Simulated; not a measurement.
# What PBE and CCSD(T) cost for Si2H7Cl

Si2H7Cl (SMILES [SiH3]Cl.[SiH4]) has 10 atoms, and is taken here as neutral and with spin multiplicity 1. A run at the CCSD(T)/def2-SVP level (89 basis functions) needed 6.0 s, on 1 thread of an Intel Xeon at 2.7 GHz. Every run below took under a minute.

Neighbour distances: Si–Cl 2.01 Å, Si–H 1.46 Å. No bond of normal length joins SiH3Cl and SiH4, which come within 2.96 Å. Single points, run with an electronic-structure code. Settings: def2-SVP (89 functions). Hardware for each run: 1 thread of an Intel Xeon at 2.7 GHz.

| Method | Energy (hartree) | Correlation energy (hartree) | Wall time | Notes |
| --- | --- | --- | --- | --- |
| PBE-D3(BJ)-ATM | −1042.55784 | – | 2.4 s |  |
| revPBE-D4 | −1042.87377 | – | 2.5 s |  |
| B97M-V | −1042.79626 | – | 11 s |  |
| HF | −1041.13422 | – | 1.2 s |  |
| B3LYP | −1043.13513 | – | 2.5 s |  |
| PBE0 | −1042.66346 | – | 3.3 s |  |
| ωB97M-V | −1042.97542 | – | 11 s |  |
| B2PLYP | −1042.65383 | – | 3.9 s | 15 frozen orbitals |
| MP2 | −1041.48881 | −0.35459 | 1.9 s | 15 frozen orbitals |
| RPA@PBE | −1041.78965 | −0.68752 | 3.3 s | 15 frozen orbitals |
| CCSD(T) | −1041.56055 | −0.42633 | 6.0 s | 15 frozen orbitals |

On like hardware and at like settings, B2PLYP took about 1.6 times as long as PBE-D3(BJ)-ATM, MP2 about 0.79 times and RPA@PBE about 1.4 times. A ratio under one can come from fewer iterations or a quieter host. No ratio to PBE-D3(BJ)-ATM is drawn for B97M-V or CCSD(T), since the runs differ in settings. MP2 gives 83 % of the correlation energy of CCSD(T).

The CCSD(T) run was launched with `dft run in.yaml --threads 1 --pin off --max-ram 2610MiB --events-out events.jsonl --progress --plain --runs-dir runs`.

Times are wall-clock times, each measured once on a shared host, where other jobs can slow it. The program was a development build of December 2026, and later builds may differ in speed. Unless noted, its times include a search for a lower state from other starts. Results belong to these settings; their convergence is not shown here.
